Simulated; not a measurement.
# Timings for C2H4ClKSi: r²SCAN, CCSD(T) and more

C2H4ClKSi has 9 atoms, and is taken here as neutral and with spin multiplicity 1. A run at the CCSD(T)/def2-SVP level (108 basis functions) needed 15 s, on 2 threads of an Intel Xeon at 2.5 GHz (Skylake/Cascade Lake). Every run below took under a minute.

Neighbour distances include: K–Cl 2.90 Å, K–Si 3.10 Å, Si–Cl 2.32 Å, Si–C 1.91 Å. Single points, run with an electronic-structure code. Each one ran with 2 threads of an Intel Xeon at 2.5 GHz (Skylake/Cascade Lake).
- MP2 (def2-TZVPP, 235 functions; 17 frozen orbitals): 14 s; energy −1426.54412 hartree, correlation energy −0.81726 hartree
- CCSD(T) (def2-SVP, 108 functions; 17 frozen orbitals): 15 s; energy −1425.93231 hartree, correlation energy −0.62281 hartree

No cost ratio is given, since the runs differ in settings.

Another geometry was used too. Neighbour distances include: K–Cl 2.74 Å, K–Si 2.98 Å, Si–Cl 2.22 Å, Si–C 1.90 Å. Single point, run with an electronic-structure code. Settings: def2-SVP (108 functions); no search from other starts. r²SCAN-D4 took 4.8 s on 2 threads of an Intel Xeon at 2.5 GHz (Skylake/Cascade Lake). Result: energy −1427.76381 hartree.

The CCSD(T)/def2-SVP run was launched with `dft run input.yaml --threads 2 --pin off --max-ram 4350MiB --events-out events.jsonl --progress --plain --runs-dir runs`.

Times are wall-clock times, each measured once on a host shared with other jobs, which makes it rough. The times of the program are those of a development build of December 2026. Unless noted, its times include a search for a lower state from other starts. The results hold for the settings shown, and need not be converged.
